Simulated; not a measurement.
# CH6FKSi2: results and run times by method

CH6FKSi2 (SMILES F[SiH2]C[SiH2][K]) has 11 atoms, and is taken here as neutral and with spin multiplicity 1. A run at the r²SCAN-D4/def2-SVP level (118 basis functions) finished in 3.6 s, on 2 threads of an Arm Neoverse V1. Every run below took under ten seconds.

Neighbour distances include: K–Si 3.11 Å, Si–F 1.64 Å, Si–C 1.87 to 1.93 Å, Si–H 1.46 to 1.49 Å. Single points, run with an electronic-structure code. Hardware for each run: 2 threads of an Arm Neoverse V1.
- r²SCAN-D4 (def2-SVP, 118 functions; no search from other starts): 3.6 s; energy −1319.99777 hartree
- HF (STO-3G, 47 functions): 0.24 s; energy −1303.25540 hartree

No ratio is drawn from the two times, since the runs differ in settings.

The r²SCAN-D4/def2-SVP run was launched with `dft run input.yaml --threads 2 --pin off --max-ram 4350MiB --events-out events.jsonl --progress --plain --runs-dir runs`.

Each time is the wall time of a single run on a host shared with other jobs, which makes it rough. The times of the program are those of a development build of December 2026. Unless noted, its times include a search for a lower state from other starts. The results hold for the settings shown, and need not be converged.
